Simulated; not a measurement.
# TiSi12N16 at 4 levels of theory: results, times and hardware

The system is a supercell of composition TiSi12N16 with a charge of +2 per cell. A run at the HSE06 level (29 atoms, 1×1×1 shifted k mesh) needed 35 s, on 8 threads of an Arm Neoverse V1. Every run below took under a minute.

Cell: 29 atoms, edges of 7.663, 7.663 and 5.852 Å, angles of 90°, 90° and 120°, 10.26 Å³ per atom. Single points with forces, run with an electronic-structure code. Settings: a 1×1×1 shifted k mesh; no spin polarisation. Each run used 8 threads of an Arm Neoverse V1.
- LDA (plane waves to 420 eV with PAW (an earlier set)): 2.0 s; no gap, largest force 0.133 eV/Å
- PBEsol (plane waves to 420 eV with PAW (an earlier set)): 2.2 s; no gap, largest force 0.082 eV/Å
- r²SCAN (plane waves to 500 eV with PAW (an earlier set)): 5.6 s; no gap, largest force 0.099 eV/Å
- HSE06 (plane waves to 420 eV with PAW (an earlier set)): 35 s; gap 2.27 eV, largest force 0.134 eV/Å

With matching settings and hardware, HSE06 took about 17 times as long as LDA. No ratio to LDA is drawn for r²SCAN, since the runs differ in settings. HSE06 gives a gap of 2.27 eV where LDA gives none.

The HSE06 run was launched with `dft run input.yaml --threads 8 --pin off --max-ram 18841MiB --backend cpu --events-out ev --progress --plain --runs-dir out`.

Times are wall-clock times, each measured once on a shared host, where other jobs can slow it. The program was a development build of December 2026, and later builds may differ in speed. Gaps lie between the cell's highest filled and lowest empty level on the k mesh. The 1×1×1 mesh is coarse, and a denser one would cost more. The results hold for the settings shown, and need not be converged.
